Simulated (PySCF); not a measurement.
# Timings for C8H4N2: WP04 and B3LYP

C8H4N2 (SMILES C=C1C=CC(C#N)=C1C#N) has 14 atoms, and is taken here as neutral and with spin multiplicity 1. A run at the B3LYP/def2-SVP level (160 basis functions) finished in 11 s in PySCF, on 1 thread of an Arm Neoverse V2. Every run below took under a minute.

Neighbour distances: C–N 1.15 Å, C–C 1.34 to 1.47 Å, C–H 1.07 to 1.08 Å. NMR calculation, run with PySCF 2.14.0 (with in-house routines). Settings: pcSseg-1 (190 functions); density fitting; continuum solvent, methanol. WP04 took 28 s on 1 thread of an Arm Neoverse V2. Result: mean C shielding 40.4 ppm, mean H shielding 24.86 ppm, HOMO–LUMO gap 3.14 eV.

The geometry is the same as above. Single point, computed with PySCF 2.14.0 (with in-house routines). Settings: def2-SVP (160 functions); density fitting; continuum solvent, methanol. B3LYP took 11 s on 1 thread of an Arm Neoverse V2. Result: energy −416.38375 hartree, HOMO–LUMO gap 3.67 eV, dipole 8.82 D.

Times are wall-clock times, each measured once on a shared host, where other jobs can slow it. Results belong to these settings; their convergence is not shown here.
